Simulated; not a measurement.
How long does r²SCAN take for AcAs?

The system is a crystal of composition AcAs. A run at the r²SCAN level (4 atoms, 10×10×6 k mesh) took 16 s, on 2 threads of an Intel Xeon 6975P-C (Granite Rapids). Every run below took under a minute.

Cell: 4 atoms, space group P6_3/mmc, edges of 4.476, 4.476 and 7.871 Å, angles of 90°, 90° and 120°, 34.13 Å³ per atom. Single points with forces, stress and populations, computed with an electronic-structure code. Settings: plane waves to 600 eV with PAW; a 10×10×6 k mesh; no spin polarisation. Hardware for each run: 2 threads of an Intel Xeon 6975P-C (Granite Rapids).

Method  Gap (eV)  Pressure (GPa)  Wall time  Notes
LDA     none      −3.5            11 s
PBEsol  0.01      −2.2            11 s
r²SCAN  0.43      −0.1            16 s       also fields on a grid

No ratio to LDA is drawn for r²SCAN, since the runs differ in settings. r²SCAN gives a gap of 0.43 eV where LDA gives none.

The r²SCAN run was launched with:
    dft run input.yaml --threads 2 --pin off --max-ram 3072MiB --backend cpu --events-out ev --progress --plain --runs-dir out

Times are wall-clock times, each measured once on a shared host, where other jobs can slow it. The times of the program are those of a development build of December 2026. Gaps are read on the k mesh, which can miss the band edges. The results hold for the settings shown, and need not be converged.
